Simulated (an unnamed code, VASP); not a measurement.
ZnIn15O23: results and run times by method

The system is a supercell of composition ZnIn15O23. A run at the HSE06 level (39 atoms, 1×1×1 shifted k mesh) took 87 s in the unnamed code, on 8 threads of an Intel Xeon Platinum 8488C (Sapphire Rapids), building on an earlier run.

Cell: 39 atoms, edges of 8.910 Å, angles of 109.5°, 13.96 Å³ per atom. Single points with forces, run with the unnamed code. Settings: a 1×1×1 shifted k mesh; spin-polarised; total moment held. Each one ran with 8 threads of an Intel Xeon Platinum 8488C (Sapphire Rapids).

Method  Basis                         Gap (eV)  Largest force (eV/Å)  Net moment (μB)  Wall time  Notes
LDA     PAW (an earlier set), 420 eV  0.32      0.437                 1.00             6.0 s
PBE     PAW (an earlier set), 550 eV  0.53      0.027                 1.00             8.5 s
r²SCAN  PAW (an earlier set), 500 eV  0.84      0.150                 1.00             12 s
HSE06   PAW (an earlier set), 420 eV  1.34      0.275                 1.00             87 s       started from an earlier run; also populations, field gradients and analysis of states

No ratio to PBE is drawn for r²SCAN or HSE06, since the runs differ in settings. The gap is 1.02 eV wider with HSE06 than with LDA.

Cell: 39 atoms, edges of 8.910 Å, angles of 109.5°, 13.96 Å³ per atom. Its atoms' positions may differ from those above. Single points with forces, stress and populations, computed with VASP 6.6.1. Settings: plane waves to 520 eV with PAW (In_d, O, Zn); a 1×1×1 k mesh; spin-polarised; total moment held.

Method  Pressure (GPa)  Largest force (eV/Å)  Net moment (μB)  Hardware                                              Notes
PBE     0.4             0.039                 1.00             1 MPI rank, AMD EPYC (Zen 5)
PBE0    −6.6            0.252                 1.00             1 × NVIDIA H100 + 4 MPI ranks, AMD EPYC 7R13 (Zen 3)  PRECFOCK = Fast; also fields on a grid

The HSE06 run was launched with:
    dft run input.yaml --threads 8 --pin off --max-ram 18841MiB --backend cpu --events-out ev --progress --plain --runs-dir out

Times are wall-clock times, each measured once on a host shared with other jobs, which makes it rough. The unnamed code was a development build of December 2026, and later builds may differ in speed. With spin, its times can include a search for a lower state. Gaps lie between the cell's highest filled and lowest empty level on the k mesh. The 1×1×1 mesh is coarse, and a denser one would cost more. The results hold for the settings shown, and need not be converged.
